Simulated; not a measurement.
# Ca2ZnAs2H4O10 at 2 levels of theory: results, times and hardware

The system is a periodic cell of composition Ca2ZnAs2H4O10. A run at the r²SCAN level (19 atoms, 5×5×4 k mesh) finished in 1.7 min, on 1 thread of an AMD EPYC 9R14 (Zen 4).

Cell: 19 atoms, space group P-1, edges of 5.678, 5.955 and 7.130 Å, angles of 108.6°, 97.2° and 109.6°, 10.93 Å³ per atom. Single points with forces, stress, populations, fields on a grid and field gradients, computed with an electronic-structure code. Settings: a 5×5×4 k mesh; no spin polarisation. Each run used 1 thread of an AMD EPYC 9R14 (Zen 4).

| Method | Basis | Gap (eV) | Pressure (GPa) | Largest force (eV/Å) | Wall time |
| --- | --- | --- | --- | --- | --- |
| PBE | PAW, 420 eV | 3.39 | −1.1 | 0.338 | 51 s |
| r²SCAN | PAW, 500 eV | 3.99 | −6.6 | 0.969 | 1.7 min |

No ratio is drawn from the two times, since the runs differ in settings.

The r²SCAN run was launched with `dft run input.yaml --threads 1 --pin off --max-ram 2560MiB --backend cpu --events-out ev --progress --plain --runs-dir out`.

Times are wall-clock times, each measured once on a host shared with other jobs, which makes it rough. The times of the program are those of a development build of December 2026. Gaps are read on the k mesh, which can miss the band edges. The results hold for the settings shown, and need not be converged.
